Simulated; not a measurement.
The cost of calculations on Si2H3O2Cl3

Si2H3O2Cl3 (SMILES O[SiH](Cl)[Si](O)(Cl)Cl) has 10 atoms, and is taken here as neutral and with spin multiplicity 1. A run at the CCSD(T)/def2-TZVPP level (314 basis functions) finished in 4.7 s, on one NVIDIA H100 GPU and 2 threads of an AMD EPYC 7R13 (Zen 3). Every run below took under ten seconds.

Neighbour distances include: Si–Cl 2.05 to 2.06 Å, Si–Si 2.34 Å, Si–O 1.63 Å, Si–H 1.48 Å. Single points, computed with an electronic-structure code. Each one ran with one NVIDIA H100 GPU and 2 threads of an AMD EPYC 7R13 (Zen 3).

Method     Basis                       Energy (hartree)  Correlation energy (hartree)  HOMO–LUMO gap (eV)  Dipole (D)  Wall time  Notes
PBE-D4     def2-TZVPP (314 functions)  −2111.23642       –                             5.49                1.80        2.0 s      also forces
r²SCAN-D4  def2-TZVPP (314 functions)  −2112.03752       –                             6.05                1.88        2.6 s      also forces
PBE0-D4    def2-TZVPP (314 functions)  −2111.40148       –                             7.58                –           1.9 s
ωB97M-V    def2-TZVPP (314 functions)  −2112.10274       –                             11.44               1.86        3.4 s      also forces
ωB97X-V    def2-TZVPP (314 functions)  −2111.89730       –                             11.94               –           2.4 s
B2PLYP     def2-TZVPP (314 functions)  −2111.52150       –                             –                   –           2.4 s      27 frozen orbitals
MP2        def2-QZVPP (554 functions)  −2109.70135       −1.39082                      –                   –           3.4 s      27 frozen orbitals
CCSD(T)    def2-TZVPP (314 functions)  −2109.63468       −1.38779                      –                   –           4.7 s      27 frozen orbitals

No ratio to PBE-D4/def2-TZVPP is drawn for the higher levels, because of different settings or a GPU on a shared host.

The CCSD(T)/def2-TZVPP run was launched with:
    dft run in.yaml --threads 2 --pin off --events-out ev --progress --plain --max-ram 20480MiB --backend cuda --devices 0, --max-vram 18GiB

Each time is the wall time of a single run on a shared host, where other jobs can slow it. Other jobs may have used the GPU too. The program was a development build of December 2026, and later builds may differ in speed. Unless noted, its times include a search for a lower state from other starts. Results belong to these settings; their convergence is not shown here.
